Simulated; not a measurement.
GeAsH3 at 10 levels of theory: results, times and hardware

GeAsH3 has 5 atoms, and is taken here with a charge of +1 and with spin multiplicity 2. A run at the CCSDT(Q)/cc-pVDZ level (69 basis functions) needed 6.0 s, on one NVIDIA H100 GPU and 2 threads of an AMD EPYC 7R13 (Zen 3).

Neighbour distances: Ge–As 2.25 Å, As–H 1.67 Å, Ge–H 1.55 to 1.85 Å. Single points, computed with an electronic-structure code. Settings: unrestricted.

Method    Basis                    Energy (hartree)  Correlation energy (hartree)  Wall time  Hardware                                            Notes
PBE       cc-pVDZ (69 functions)   −4313.62121       –                             2.0 s      1 thread, AMD EPYC 7R13 (Zen 3)
r²SCAN    cc-pVDZ (69 functions)   −4314.25102       –                             4.8 s      1 thread, AMD EPYC 7R13 (Zen 3)
HF        cc-pVDZ (69 functions)   −4310.93897       –                             2.1 s      1 thread, AMD EPYC 7R13 (Zen 3)
B3LYP     cc-pVDZ (69 functions)   −4314.36525       –                             3.3 s      1 thread, AMD EPYC 7R13 (Zen 3)
PBE0      cc-pVDZ (69 functions)   −4313.74086       –                             3.6 s      1 thread, AMD EPYC 7R13 (Zen 3)
ωB97M-V   cc-pVDZ (69 functions)   −4314.02480       –                             14 s       1 thread, AMD EPYC 7R13 (Zen 3)
B2PLYP    cc-pVDZ (69 functions)   −4313.43120       –                             3.8 s      1 thread, AMD EPYC 7R13 (Zen 3)                     28 frozen orbitals
RPA@PBE   cc-pVDZ (69 functions)   −4311.24686       −0.34721                      2.8 s      1 thread, AMD EPYC 7R13 (Zen 3)                     28 frozen orbitals
CCSD(T)   cc-pVDZ (69 functions)   −4311.15307       −0.21409                      6.5 s      1 thread, AMD EPYC 7R13 (Zen 3)                     28 frozen orbitals
CCSD(T)   cc-pVTZ (128 functions)  −4311.34463       −0.25742                      4.5 s      1 × NVIDIA H100 + 2 threads, AMD EPYC 7R13 (Zen 3)  28 frozen orbitals; also forces
CCSDT(Q)  cc-pVDZ (69 functions)   −4311.15469       −0.21571                      6.0 s      1 × NVIDIA H100 + 2 threads, AMD EPYC 7R13 (Zen 3)  28 frozen orbitals

No ratio to PBE/cc-pVDZ is drawn for the higher levels, because of different hardware or settings or searches for a lower state. CCSDT(Q)/cc-pVDZ lies 1.62 millihartree below CCSD(T)/cc-pVDZ.

The CCSDT(Q)/cc-pVDZ run was launched with:
    dft run in.yaml --threads 2 --pin off --events-out ev --progress --plain --max-ram 16896MiB --backend cuda --devices 0, --max-vram 18GiB

Each time is the wall time of a single run on a host shared with other jobs, which makes it rough. Other jobs may have used the GPU too. The times of the program are those of a development build of December 2026. Unless noted, its times include a search for a lower state from other starts. Results belong to these settings; their convergence is not shown here.
